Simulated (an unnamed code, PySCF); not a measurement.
# C5H5ClO at 4 levels of theory: results, times and hardware

C5H5ClO (SMILES Cc1ccc(Cl)o1) has 12 atoms, and is taken here as neutral and with spin multiplicity 1. A run at the CCSD(T)/def2-SVP level (127 basis functions) finished in 48 s in the unnamed code, on 2 threads of an Intel Xeon at 2.5 GHz (Skylake/Cascade Lake).

Neighbour distances: C–Cl 1.70 Å, C–O 1.34 to 1.36 Å, C–C 1.36 to 1.48 Å, C–H 1.09 to 1.10 Å. Single points, run with the unnamed code. Each one ran with 2 threads of an Intel Xeon at 2.5 GHz (Skylake/Cascade Lake).
- MP2 (def2-TZVPP, 298 functions; 11 frozen orbitals): 31 s; energy −727.91907 hartree, correlation energy −1.22338 hartree
- CCSD(T) (def2-SVP, 127 functions; 11 frozen orbitals): 48 s; energy −727.29494 hartree, correlation energy −1.06093 hartree

No cost ratio is given, since the runs differ in settings.

Another geometry was used too. Neighbour distances: C–Cl 1.70 Å, C–O 1.34 to 1.36 Å, C–C 1.36 to 1.49 Å, C–H 1.07 to 1.09 Å. TDDFT calculation with polarisability, run with PySCF 2.14.0 (with in-house routines). Settings: def2-SVPD (190 functions); density fitting; PBE0 (6 singlets and 2 triplets). Result: lowest singlet excitation 5.81 eV, HOMO–LUMO gap 6.39 eV.

Neighbour distances: C–Cl 1.70 Å, C–O 1.34 to 1.36 Å, C–C 1.36 to 1.49 Å, C–H 1.07 to 1.09 Å. Single point, computed with the unnamed code. Settings: def2-SVP (127 functions); no search from other starts. r²SCAN-D4 took 5.1 s on 2 threads of an Intel Xeon at 2.5 GHz (Skylake/Cascade Lake). Result: energy −728.42067 hartree, HOMO–LUMO gap 4.87 eV.

The CCSD(T)/def2-SVP run was launched with `dft run input.yaml --threads 2 --pin off --max-ram 5220MiB --events-out events.jsonl --progress --plain --runs-dir runs`.

Each time is the wall time of a single run on a host shared with other jobs, which makes it rough. The unnamed code was a development build of December 2026, and later builds may differ in speed. Unless noted, its times include a search for a lower state from other starts. The results hold for the settings shown, and need not be converged.
